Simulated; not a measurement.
# SnSi2H4Cl: results and run times by method

SnSi2H4Cl (SMILES [SiH3][SiH]=[Sn][Cl]) has 8 atoms, and is taken here as neutral and with spin multiplicity 2. A run at the CCSD(T)/def2-SVP level (100 basis functions) needed 29 s, on 2 threads of an Arm Neoverse V2. Every run below took under a minute.

Neighbour distances: Sn–Cl 2.45 Å, Sn–Si 2.61 Å, Si–Si 2.35 Å, Si–H 1.49 to 1.50 Å. Single points, computed with an electronic-structure code. Settings: unrestricted; core potential. Each one ran with 2 threads of an Arm Neoverse V2.
- PBE0 (def2-TZVPD, 224 functions; also forces): 24 s; energy −1255.55285 hartree, dipole 2.81 D
- MP2 (def2-TZVPP, 232 functions; 19 frozen orbitals): 18 s; energy −1253.82646 hartree, correlation energy −0.72213 hartree
- CCSD(T) (def2-SVP, 100 functions; 19 frozen orbitals): 29 s; energy −1253.21510 hartree, correlation energy −0.47846 hartree

No ratio to PBE0/def2-TZVPD is drawn for MP2/def2-TZVPP or CCSD(T)/def2-SVP, since the runs differ in settings.

Another geometry was used too. Neighbour distances: Sn–Cl 2.39 Å, Sn–Si 2.56 Å, Si–Si 2.33 Å, Si–H 1.46 to 1.49 Å. Single point, run with an electronic-structure code. Settings: def2-SVP (100 functions); unrestricted; no search from other starts; core potential. r²SCAN-D4 took 4.8 s on 2 threads of an Arm Neoverse V2. Result: energy −1255.57179 hartree.

The CCSD(T)/def2-SVP run was launched with `dft run input.yaml --threads 2 --pin off --max-ram 4350MiB --events-out events.jsonl --progress --plain --runs-dir runs`.

Times are wall-clock times, each measured once on a shared host, where other jobs can slow it. The program was a development build of December 2026, and later builds may differ in speed. Unless noted, its times include a search for a lower state from other starts. Results belong to these settings; their convergence is not shown here.
